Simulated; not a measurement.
# How long does r²SCAN take for CF3Si2?

CF3Si2 (SMILES FC(=[Si])[Si](F)F) has 6 atoms, and is taken here as neutral and with spin multiplicity 2. A run at the r²SCAN-D4/def2-SVP level (92 basis functions) finished in 2.8 s, on 2 threads of an Intel Xeon 6975P-C (Granite Rapids). Every run below took under ten seconds.

Neighbour distances: Si–F 1.62 to 1.63 Å, Si–C 1.80 to 1.85 Å, C–F 1.38 Å. Single points, run with an electronic-structure code. Settings: unrestricted. Hardware for each run: 2 threads of an Intel Xeon 6975P-C (Granite Rapids).

| Method | Basis | Energy (hartree) | Wall time | Notes |
| --- | --- | --- | --- | --- |
| r²SCAN-D4 | def2-SVP (92 functions) | −915.94349 | 2.8 s | no search from other starts |
| HF | STO-3G (38 functions) | −902.62426 | 1.1 s |  |

No cost ratio is given, since the runs differ in settings. ⟨S²⟩ of the unrestricted determinant reaches 1.33, against 0.75 for a pure spin state.

The r²SCAN-D4/def2-SVP run was launched with `dft run input.yaml --threads 2 --pin off --max-ram 4350MiB --events-out events.jsonl --progress --plain --runs-dir runs`.

Times are wall-clock times, each measured once on a shared host, where other jobs can slow it. The times of the program are those of a development build of December 2026. Unless noted, its times include a search for a lower state from other starts. Results belong to these settings; their convergence is not shown here.
